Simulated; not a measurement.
# How long does PBE0 take for C22H66O9Si10?

C22H66O9Si10 has 107 atoms, and is taken here with a charge of +1 and with spin multiplicity 2. A run at the PBE0-D4/def2-TZVP level (1727 basis functions) finished in 42 s, on one NVIDIA H100 GPU and 11 threads of an AMD EPYC 7R13 (Zen 3). Every run below took under a minute.

Neighbour distances: Si–O 1.66 to 1.68 Å, Si–C 1.86 to 1.88 Å, C–H 1.10 Å. Single points, run with an electronic-structure code. Settings: def2-TZVP (1727 functions); unrestricted; no search from other starts; density fitting. Hardware for each run: one NVIDIA H100 GPU and 11 threads of an AMD EPYC 7R13 (Zen 3).

| Method | Energy (hartree) | Wall time | Notes |
| --- | --- | --- | --- |
| PBE-D4 | −4448.37844 | 22 s | started from an earlier run |
| B97M-V | −4450.89555 | 34 s | started from an earlier run |
| PBE0-D4 | −4448.81492 | 42 s |  |

No ratio to PBE-D4 is drawn for B97M-V or PBE0-D4, because of different settings or a start from an earlier run.

The PBE0-D4 run was launched with `dft run in.yaml --threads 11 --pin off --events-out ev --progress --plain --max-ram 174080MiB --backend cuda --devices 0, --max-vram 75GiB`.

Times are wall-clock times, each measured once on a shared host, where other jobs can slow it. The times of the program are those of a development build of December 2026. The results hold for the settings shown, and need not be converged.
